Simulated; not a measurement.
# What PBE and PBE-QIDH cost for HfSi2H4O3Cl2

HfSi2H4O3Cl2 has 12 atoms, and is taken here with a charge of +1 and with spin multiplicity 2. A run at the PBE-QIDH/def2-TZVP level (305 basis functions) took 60 s, on 4 threads of an Arm Neoverse N1, building on an earlier run. Every run below took under five minutes.

Neighbour distances include: Hf–Cl 2.37 Å, Hf–Si 3.35 Å, Hf–O 1.94 Å, Si–O 1.66 to 1.68 Å. Single points, computed with an electronic-structure code. Settings: def2-TZVP (305 functions); unrestricted; no search from other starts; core potential. Hardware for each run: 4 threads of an Arm Neoverse N1.
- PBE-D4 (started from an earlier run): 20 s; energy −1774.89208 hartree
- PBE0-D4: 44 s; energy −1774.95903 hartree
- PBE-QIDH (23 frozen orbitals; started from an earlier run): 60 s; energy −1774.45804 hartree

No ratio to PBE-D4 is drawn for PBE0-D4 or PBE-QIDH, because of different settings or a start from an earlier run.

The PBE-QIDH run was launched with `dft run in.yaml --threads 4 --pin off --events-out ev --progress --plain --max-ram 4787MiB`.

Times are wall-clock times, each measured once on a shared host, where other jobs can slow it. The program was a development build of December 2026, and later builds may differ in speed. Results belong to these settings; their convergence is not shown here.
